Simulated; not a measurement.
# What LDA and CCSD(T) cost for Si2H4Br

Si2H4Br (SMILES [SiH3][SiH]Br) has 7 atoms, and is taken here as neutral and with spin multiplicity 2. A run at the CCSD(T)/def2-TZVPP level (188 basis functions) finished in 67 s, on 4 threads of an Intel Xeon Platinum 8559C (Emerald Rapids). Every run below took under five minutes.

Neighbour distances: Si–Br 2.23 Å, Si–Si 2.33 Å, Si–H 1.48 to 1.49 Å. Single points, computed with an electronic-structure code. Settings: unrestricted. Each one ran with 4 threads of an Intel Xeon Platinum 8559C (Emerald Rapids).

| Method | Basis | Energy (hartree) | Correlation energy (hartree) | Dipole (D) | Wall time | Notes |
| --- | --- | --- | --- | --- | --- | --- |
| LDA | def2-TZVPP (188 functions) | −3149.64027 | – | – | 0.95 s |  |
| revPBE-D4 | def2-TZVPP (188 functions) | −3155.23409 | – | – | 1.4 s |  |
| B97M-V | def2-TZVPP (188 functions) | −3154.94624 | – | – | 5.5 s |  |
| r²SCAN-D4 | def2-TZVPP (188 functions) | −3155.49172 | – | 1.21 | 2.8 s | also forces |
| HSE06-D4 | def2-TZVPP (188 functions) | −3155.01077 | – | – | 2.5 s |  |
| LC-ωPBE | def2-TZVPP (188 functions) | −3155.01885 | – | – | 2.3 s |  |
| PBE0-D4 | def2-TZVPP (188 functions) | −3155.02016 | – | – | 2.8 s |  |
| PBE-QIDH | def2-TZVPP (188 functions) | −3154.53146 | – | – | 3.0 s | 19 frozen orbitals |
| MP2 | def2-QZVPP (349 functions) | −3153.54513 | −0.83814 | – | 11 s | 19 frozen orbitals |
| RPA@PBE | def2-TZVPP (188 functions) | −3153.46945 | −0.88093 | – | 2.5 s | 19 frozen orbitals |
| CCSD(T) | def2-TZVPP (188 functions) | −3153.20563 | −0.56580 | – | 67 s | 19 frozen orbitals |

No ratio to LDA/def2-TZVPP is drawn for the higher levels, because of different settings or searches for a lower state.

The CCSD(T)/def2-TZVPP run was launched with `dft run in.yaml --threads 4 --pin off --events-out ev --progress --plain --max-ram 10444MiB`.

Each time is the wall time of a single run on a host shared with other jobs, which makes it rough. The times of the program are those of a development build of December 2026. Unless noted, its times include a search for a lower state from other starts. Results belong to these settings; their convergence is not shown here.
